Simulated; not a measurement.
# The cost of calculations on AuHgF3

The system is a crystal of composition AuHgF3. A relaxation of cell and atoms at the r²SCAN+rVV10 level (10 atoms, 4×4×4 k mesh) took 46 s, on 4 threads of an Arm Neoverse V1. Every run below took under five minutes.

Starting cell: 10 atoms, space group R-3, edges of 5.661 Å, angles of 69.1°, 15.28 Å³ per atom. Relaxation of cell and atoms, computed with an electronic-structure code. Settings: plane waves to 500 eV with PAW; a 4×4×4 k mesh; no spin polarisation. r²SCAN+rVV10 took 46 s on 4 threads of an Arm Neoverse V1. Result: relaxed volume 14.95 Å³/atom, no gap.

Starting cell: 10 atoms, space group R-3, edges of 6.698 Å, angles of 53°, 17.78 Å³ per atom. Relaxation of cell and atoms, run with an electronic-structure code. Further output: fields on a grid. Settings: plane waves to 420 eV with PAW; a 4×4×4 k mesh; no spin polarisation. PBEsol took 74 s on 4 threads of an Arm Neoverse V1. Result: relaxed volume 15.28 Å³/atom, no gap.

The r²SCAN+rVV10 run was launched with `dft run input.yaml --threads 4 --pin off --max-ram 4608MiB --backend cpu --events-out ev --progress --plain --runs-dir out`.

Times are wall-clock times, each measured once on a shared host, where other jobs can slow it. The program was a development build of December 2026, and later builds may differ in speed. Results belong to these settings; their convergence is not shown here.
